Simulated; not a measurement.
# How long does r²SCAN take for Al2H2O2Cl2F2?

Al2H2O2Cl2F2 has 10 atoms, and is taken here as neutral and with spin multiplicity 1. A run at the r²SCAN-D4/def2-SVP level (138 basis functions) took 3.3 s, on 2 threads of an Intel Xeon Platinum 8488C (Sapphire Rapids). Every run below took under ten seconds.

Neighbour distances include: Al–Cl 2.02 to 2.21 Å, Al–Al 2.86 Å, Al–F 1.64 Å, Al–O 1.63 to 1.87 Å. Single points, run with an electronic-structure code. Hardware for each run: 2 threads of an Intel Xeon Platinum 8488C (Sapphire Rapids).

| Method | Basis | Energy (hartree) | HOMO–LUMO gap (eV) | Wall time | Notes |
| --- | --- | --- | --- | --- | --- |
| r²SCAN-D4 | def2-SVP (138 functions) | −1756.09791 | 7.42 | 3.3 s | no search from other starts |
| HF | STO-3G (58 functions) | −1732.55204 | – | 0.59 s |  |

No cost ratio is given, since the runs differ in settings.

The r²SCAN-D4/def2-SVP run was launched with `dft run input.yaml --threads 2 --pin off --max-ram 6090MiB --events-out events.jsonl --progress --plain --runs-dir runs`.

Each time is the wall time of a single run on a host shared with other jobs, which makes it rough. The program was a development build of December 2026, and later builds may differ in speed. Unless noted, its times include a search for a lower state from other starts. The results hold for the settings shown, and need not be converged.
